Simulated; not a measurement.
# What PBE and r²SCAN cost for CSe2

The system is a crystal of composition CSe2. A relaxation of cell and atoms at the r²SCAN level (6 atoms, 5×5×3 k mesh) needed 1.7 min, on 2 threads of an Intel Xeon at 2.7 GHz. Every run below took under five minutes.

Starting cell: 6 atoms, space group Cmce, edges of 4.660, 4.660 and 9.463 Å, angles of 90°, 90° and 80°, 33.72 Å³ per atom. Relaxations of cell and atoms, computed with an electronic-structure code. Settings: no spin polarisation.

| Method | Basis | k mesh | Relaxed volume (Å³/atom) | Gap (eV) | Wall time | Hardware |
| --- | --- | --- | --- | --- | --- | --- |
| PBE | PAW, 420 eV | 5×5×3 | 39.13 | 2.63 | 87 s | 2 threads, Intel Xeon at 2.7 GHz |
| revPBE | PAW, 420 eV | 5×5×3 | 64.53 | 3.05 | 4.5 min | 2 threads, Intel Xeon at 2.7 GHz |
| r²SCAN | PAW, 500 eV | 5×5×3 | 31.45 | 2.45 | 1.7 min | 2 threads, Intel Xeon at 2.7 GHz |
| r²SCAN | PAW, 500 eV | 6×6×3 | 31.45 | 2.41 | 2.0 min | 2 threads, Arm Neoverse V1 |

No ratio to PBE is drawn for r²SCAN (5×5×3 mesh) or r²SCAN (6×6×3 mesh), since the runs differ in hardware or settings.

The r²SCAN (5×5×3 mesh) run was launched with `dft run input.yaml --threads 2 --pin off --max-ram 5632MiB --backend cpu --events-out ev --progress --plain --runs-dir out`.

Each time is the wall time of a single run on a host shared with other jobs, which makes it rough. The program was a development build of December 2026, and later builds may differ in speed. Gaps are read on the k mesh, which can miss the band edges. Results belong to these settings; their convergence is not shown here.
